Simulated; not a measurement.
Ba3CaIr2O9: results and run times by method

The system is a crystal of composition Ba3CaIr2O9. A run at the r²SCAN level (15 atoms, 7×7×5 k mesh) took 52 s, on 1 thread of an Intel Xeon 6975P-C (Granite Rapids).

Cell: 15 atoms, space group P-3m1, edges of 5.837, 5.837 and 7.181 Å, angles of 90°, 90° and 120°, 14.13 Å³ per atom. Single points with forces, stress, populations and field gradients, computed with an electronic-structure code. Settings: a 7×7×5 k mesh; no spin polarisation. Each run used 1 thread of an Intel Xeon 6975P-C (Granite Rapids).

Method  Basis        Gap (eV)  Pressure (GPa)  Largest force (eV/Å)  Wall time
PBE     PAW, 420 eV  none      1.6             0.623                 25 s
PBEsol  PAW, 420 eV  none      −4.5            0.536                 29 s
r²SCAN  PAW, 500 eV  none      −1.8            0.464                 52 s

No ratio to PBE is drawn for r²SCAN, since the runs differ in settings.

The r²SCAN run was launched with:
    dft run input.yaml --threads 1 --pin off --max-ram 3072MiB --backend cpu --events-out ev --progress --plain --runs-dir out

Times are wall-clock times, each measured once on a host shared with other jobs, which makes it rough. The times of the program are those of a development build of December 2026. The results hold for the settings shown, and need not be converged.
